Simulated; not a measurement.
# C2H7OY: results and run times by method

C2H7OY (SMILES [CH3][Y]([CH3])[OH]) has 11 atoms, and is taken here as neutral and with spin multiplicity 1. A run at the CCSD(T)/def2-TZVPP level (247 basis functions) took 2.8 min, on 4 threads of an Arm Neoverse V1.

Neighbour distances: Y–O 2.00 Å, Y–C 2.36 Å, O–H 0.95 Å, C–H 1.10 Å. Single points, run with an electronic-structure code. Settings: core potential. Each run used 4 threads of an Arm Neoverse V1.

| Method | Basis | Energy (hartree) | Correlation energy (hartree) | HOMO–LUMO gap (eV) | Dipole (D) | Wall time | Notes |
| --- | --- | --- | --- | --- | --- | --- | --- |
| LDA | def2-TZVPP (247 functions) | −192.64879 | – | 2.61 | – | 1.3 s |  |
| revPBE-D4 | def2-TZVPP (247 functions) | −194.08351 | – | 2.63 | – | 2.1 s |  |
| B97M-V | def2-TZVPP (247 functions) | −194.07541 | – | 3.00 | – | 9.0 s |  |
| r²SCAN-D4 | def2-TZVPP (247 functions) | −194.01207 | – | 3.28 | 3.32 | 4.4 s | also forces |
| HSE06-D4 | def2-TZVPP (247 functions) | −193.88255 | – | 3.78 | – | 2.8 s |  |
| LC-ωPBE | def2-TZVPP (247 functions) | −194.01280 | – | 8.93 | – | 2.5 s |  |
| PBE0-D4 | def2-TZVPP (247 functions) | −193.89307 | – | 4.53 | – | 2.6 s |  |
| PBE-QIDH | def2-TZVPP (247 functions) | −193.81492 | – | – | – | 5.5 s | 3 frozen orbitals |
| MP2 | def2-QZVPP (462 functions) | −193.65221 | −0.96872 | – | – | 23 s | 3 frozen orbitals |
| RPA@PBE | def2-TZVPP (247 functions) | −194.03029 | −1.40718 | – | – | 6.0 s | 3 frozen orbitals |
| CCSD(T) | def2-TZVPP (247 functions) | −193.61632 | −0.94356 | – | – | 2.8 min | 3 frozen orbitals |

At the same numerical settings on the same kind of machine, PBE-QIDH/def2-TZVPP took about 4.2 times as long as LDA/def2-TZVPP, RPA@PBE/def2-TZVPP about 4.6 times and CCSD(T)/def2-TZVPP about 130 times. No ratio to LDA/def2-TZVPP is drawn for r²SCAN-D4/def2-TZVPP or MP2/def2-QZVPP, since the runs differ in settings.

The CCSD(T)/def2-TZVPP run was launched with `dft run in.yaml --threads 4 --pin off --events-out ev --progress --plain --max-ram 10444MiB`.

Times are wall-clock times, each measured once on a host shared with other jobs, which makes it rough. The program was a development build of December 2026, and later builds may differ in speed. Unless noted, its times include a search for a lower state from other starts. The results hold for the settings shown, and need not be converged.
